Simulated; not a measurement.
# How long does CCSD(T) take for C3H9AlS?

C3H9AlS (SMILES C[C](C)([AlH2])S) has 14 atoms, and is taken here as neutral and with spin multiplicity 1. A run at the CCSD(T)/def2-TZVPP level (303 basis functions) took 16 min, on 4 threads of an Arm Neoverse V1.

Neighbour distances include: C–S 1.81 Å, Al–C 1.99 Å, C–C 1.53 Å, S–H 1.35 Å. Single points, run with an electronic-structure code. Hardware for each run: 4 threads of an Arm Neoverse V1.

| Method | Basis | Energy (hartree) | Correlation energy (hartree) | HOMO–LUMO gap (eV) | Dipole (D) | Wall time | Notes |
| --- | --- | --- | --- | --- | --- | --- | --- |
| PBE-D4 | def2-TZVPP (303 functions) | −759.92398 | – | 3.22 | 1.66 | 3.9 s | also forces |
| r²SCAN-D4 | def2-TZVPP (303 functions) | −760.26829 | – | 3.77 | 1.73 | 8.0 s | also forces |
| PBE0-D4 | def2-TZVPP (303 functions) | −760.00375 | – | 5.23 | – | 5.5 s |  |
| ωB97M-V | def2-TZVPP (303 functions) | −760.28323 | – | 9.05 | 1.62 | 19 s | also forces |
| ωB97X-V | def2-TZVPP (303 functions) | −760.26767 | – | 9.50 | – | 13 s |  |
| B2PLYP | def2-TZVPP (303 functions) | −760.03417 | – | – | – | 9.0 s | 13 frozen orbitals |
| MP2 | def2-QZVPP (581 functions) | −759.20477 | −0.84969 | – | – | 43 s | 13 frozen orbitals |
| CCSD(T) | def2-TZVPP (303 functions) | −759.22380 | −0.89286 | – | – | 16 min | 13 frozen orbitals |

At the same numerical settings on the same kind of machine, r²SCAN-D4/def2-TZVPP took about 2.0 times as long as PBE-D4/def2-TZVPP, and ωB97M-V/def2-TZVPP about 4.9 times. No ratio to PBE-D4/def2-TZVPP is drawn for the other higher levels, since the runs differ in settings.

The CCSD(T)/def2-TZVPP run was launched with `dft run in.yaml --threads 4 --pin off --events-out ev --progress --plain --max-ram 10444MiB`.

Each time is the wall time of a single run on a shared host, where other jobs can slow it. The program was a development build of December 2026, and later builds may differ in speed. Unless noted, its times include a search for a lower state from other starts. The results hold for the settings shown, and need not be converged.
